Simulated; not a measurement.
# CH3AgNNa: results and run times by method

CH3AgNNa has 7 atoms, and is taken here as neutral and with spin multiplicity 1. A run at the r²SCAN-D4/def2-SVP level (89 basis functions) finished in 2.1 s, on 2 threads of an Arm Neoverse V1. Every run below took under ten seconds.

Neighbour distances include: Na–Ag 2.72 Å, Ag–N 2.08 Å, C–N 1.15 Å, Ag–H 1.60 to 1.62 Å. Single points, computed with an electronic-structure code. Hardware for each run: 2 threads of an Arm Neoverse V1.
- r²SCAN-D4 (def2-SVP, 89 functions; no search from other starts; core potential): 2.1 s; energy −403.67644 hartree
- HF (STO-3G, 49 functions): 0.44 s; energy −5399.23545 hartree

No cost ratio is given, since the runs differ in settings.

The r²SCAN-D4/def2-SVP run was launched with `dft run input.yaml --threads 2 --pin off --max-ram 4350MiB --events-out events.jsonl --progress --plain --runs-dir runs`.

Each time is the wall time of a single run on a host shared with other jobs, which makes it rough. The times of the program are those of a development build of December 2026. Unless noted, its times include a search for a lower state from other starts. The results hold for the settings shown, and need not be converged.
